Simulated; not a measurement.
# Timings for BH3OBrF: PBE and B3LYP

BH3OBrF has 7 atoms, and is taken here as neutral and with spin multiplicity 1. A geometry optimisation at the B3LYP/def2-SVP level (89 basis functions) took 30 s, on 2 threads of an Arm Neoverse V1.

Neighbour distances at the start include: B–Br 2.01 Å, B–O 1.33 Å, F–H 0.93 Å, O–H 0.97 Å. No bond of normal length joins BH2OBr and HF, which come within 2.52 Å. Geometry optimisation, computed with an electronic-structure code. Settings: def2-SVP (89 functions). B3LYP took 30 s on 2 threads of an Arm Neoverse V1. Result: energy −2775.52209 hartree, dipole 1.67 D.

Neighbour distances at the start include: B–Br 2.01 Å, B–O 1.34 Å, F–H 0.93 Å, O–H 0.98 Å. No bond of normal length joins BH2OBr and HF, which come within 2.52 Å. Geometry optimisation, computed with an electronic-structure code. Settings: def2-SVP (89 functions). PBE took 15 s on 2 threads of an Arm Neoverse V1. Result: energy −2774.88306 hartree, dipole 1.60 D.

The B3LYP run was launched with `dft run input.yaml --threads 2 --pin off --max-ram 3072MiB --backend cpu --events-out ev --progress --plain --runs-dir out`.

Each time is the wall time of a single run on a shared host, where other jobs can slow it. The times of the program are those of a development build of December 2026. Unless noted, its times include a search for a lower state from other starts. Results belong to these settings; their convergence is not shown here.
